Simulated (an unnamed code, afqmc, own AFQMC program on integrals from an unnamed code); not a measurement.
# CuSiH3 at 15 levels of theory: results, times and hardware

CuSiH3 has 5 atoms, and is taken here as neutral and with spin multiplicity 1. A run at the CCSD(T)/def2-QZVPP level (260 basis functions) needed 6.0 s in the unnamed code, on one NVIDIA H100 GPU and 1 thread of an AMD EPYC 7R13 (Zen 3).

Neighbour distances: Cu–Si 2.26 Å, Si–H 1.49 Å. Single points, run with the unnamed code.

| Method | Basis | Energy (hartree) | Correlation energy (hartree) | HOMO–LUMO gap (eV) | Dipole (D) | Wall time | Hardware | Notes |
| --- | --- | --- | --- | --- | --- | --- | --- | --- |
| LDA | def2-SVP (64 functions) | −1927.50019 | – | – | – | 0.81 s | 1 thread, Arm Neoverse V1 |  |
| PBE | def2-SVP (64 functions) | −1931.05924 | – | 2.67 | – | 1.4 s | 1 thread, Arm Neoverse V1 |  |
| r²SCAN | def2-SVP (64 functions) | −1931.42027 | – | – | 3.14 | 3.4 s | 1 thread, Arm Neoverse V1 | also forces |
| HF | def2-SVP (64 functions) | −1929.26837 | – | – | – | 1.7 s | 1 thread, Arm Neoverse V1 | unrestricted |
| B3LYP | def2-SVP (64 functions) | −1931.53909 | – | – | – | 1.8 s | 1 thread, Arm Neoverse V1 |  |
| BHLYP | def2-SVP (64 functions) | −1931.40635 | – | – | – | 1.9 s | 1 thread, Arm Neoverse V1 |  |
| PBE0 | def2-SVP (64 functions) | −1931.09519 | – | 4.69 | 3.33 | 2.1 s | 1 thread, Arm Neoverse V1 | also forces |
| B2PLYP | def2-SVP (64 functions) | −1930.99393 | – | – | – | 2.6 s | 1 thread, Arm Neoverse V1 | 14 frozen orbitals |
| MP2 | def2-SVPD (82 functions) | −1941.71663 | −0.43235 | – | – | 2.6 s | 1 thread, Arm Neoverse V1 | 14 frozen orbitals; scalar-relativistic |
| RPA@PBE | def2-SVP (64 functions) | −1929.84753 | −0.61771 | – | – | 2.4 s | 1 thread, Arm Neoverse V1 | 14 frozen orbitals |
| MRCISD+Q(8,8) | def2-SVP (64 functions) | −1929.68094 | – | – | – | 13 s | 1 thread, Arm Neoverse V1 | frozen core |
| SC-NEVPT2(8,8) | def2-SVP (64 functions) | −1929.68811 | – | – | – | 10 s | 1 thread, Arm Neoverse V1 | frozen core |
| CCSD(T) | def2-SVP (64 functions) | −1929.69626 | −0.42788 | – | – | 4.8 s | 1 thread, Arm Neoverse V1 | 14 frozen orbitals; also forces |
| CCSD(T) | def2-QZVPP (260 functions) | −1930.32403 | −0.67283 | – | – | 6.0 s | 1 × NVIDIA H100 + 1 thread, AMD EPYC 7R13 (Zen 3) | 14 frozen orbitals |
| CCSDT(Q) | def2-SVP (64 functions) | −1929.69447 | −0.42609 | – | – | 58 s | 1 thread, Arm Neoverse V1 | 14 frozen orbitals |

On like hardware and at like settings, RPA@PBE/def2-SVP took about 1.7 times as long as PBE/def2-SVP, SC-NEVPT2(8,8)/def2-SVP about 7.2 times and CCSDT(Q)/def2-SVP about 42 times. No ratio to PBE/def2-SVP is drawn for some of the others, since the runs differ in hardware or settings. CCSDT(Q)/def2-SVP lies 1.79 millihartree above CCSD(T)/def2-SVP.

The geometry is the same as above. Single point, run with afqmc (an in-house AFQMC program). Settings: def2-TZVP (100 functions); 18 correlated electrons; integrals made beforehand; AFQMC/HF (phaseless, with the HF trial state; statistical error 1.20 millihartree). Result: energy −1930.16245 hartree.

The CCSD(T)/def2-QZVPP run was launched with `dft run in.yaml --threads 1 --pin off --events-out ev --progress --plain --max-ram 24576MiB --backend cuda --devices 0, --max-vram 18GiB`.

Times are wall-clock times, each measured once on a shared host, where other jobs can slow it. Other jobs may have used the GPU too. The unnamed code was a development build of December 2026, and later builds may differ in speed. Unless noted, its times include a search for a lower state from other starts. Results belong to these settings; their convergence is not shown here.
